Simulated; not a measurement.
# The cost of calculations on C2H4AlBO

C2H4AlBO (SMILES BC#C[O][AlH2]) has 9 atoms, and is taken here as neutral and with spin multiplicity 1. A run at the CCSD(T)/def2-TZVPP level (222 basis functions) took 98 s, on 2 threads of an Arm Neoverse V1. Every run below took under five minutes.

Neighbour distances include: Al–O 1.74 Å, C–O 1.27 Å, C–C 1.22 Å, B–C 1.49 Å. Single points, run with an electronic-structure code. Each run used 2 threads of an Arm Neoverse V1.

| Method | Basis | Energy (hartree) | Correlation energy (hartree) | HOMO–LUMO gap (eV) | Dipole (D) | Wall time | Notes |
| --- | --- | --- | --- | --- | --- | --- | --- |
| LDA | def2-TZVPP (222 functions) | −418.53481 | – | 2.69 | – | 1.6 s |  |
| revPBE-D4 | def2-TZVPP (222 functions) | −421.05686 | – | 2.83 | – | 2.6 s |  |
| B97M-V | def2-TZVPP (222 functions) | −421.08650 | – | 3.19 | – | 12 s |  |
| r²SCAN-D4 | def2-TZVPP (222 functions) | −421.01673 | – | 3.32 | 4.02 | 6.5 s | also forces |
| HSE06-D4 | def2-TZVPP (222 functions) | −420.80121 | – | 4.05 | – | 3.9 s |  |
| LC-ωPBE | def2-TZVPP (222 functions) | −420.92513 | – | 9.57 | – | 3.3 s |  |
| PBE0-D4 | def2-TZVPP (222 functions) | −420.81725 | – | 4.81 | – | 3.6 s |  |
| PBE-QIDH | def2-TZVPP (222 functions) | −420.69439 | – | – | – | 7.0 s | 9 frozen orbitals |
| MP2 | def2-QZVPP (418 functions) | −420.33878 | −0.75105 | – | – | 23 s | 9 frozen orbitals |
| RPA@PBE | def2-TZVPP (222 functions) | −420.68169 | −1.16749 | – | – | 6.5 s | 9 frozen orbitals |
| CCSD(T) | def2-TZVPP (222 functions) | −420.33611 | −0.76376 | – | – | 98 s | 9 frozen orbitals |

On like hardware and at like settings, PBE-QIDH/def2-TZVPP took about 4.2 times as long as LDA/def2-TZVPP, RPA@PBE/def2-TZVPP about 3.9 times and CCSD(T)/def2-TZVPP about 59 times. No ratio to LDA/def2-TZVPP is drawn for r²SCAN-D4/def2-TZVPP or MP2/def2-QZVPP, since the runs differ in settings.

The CCSD(T)/def2-TZVPP run was launched with `dft run in.yaml --threads 2 --pin off --events-out ev --progress --plain --max-ram 4352MiB`.

Times are wall-clock times, each measured once on a host shared with other jobs, which makes it rough. The times of the program are those of a development build of December 2026. Unless noted, its times include a search for a lower state from other starts. The results hold for the settings shown, and need not be converged.
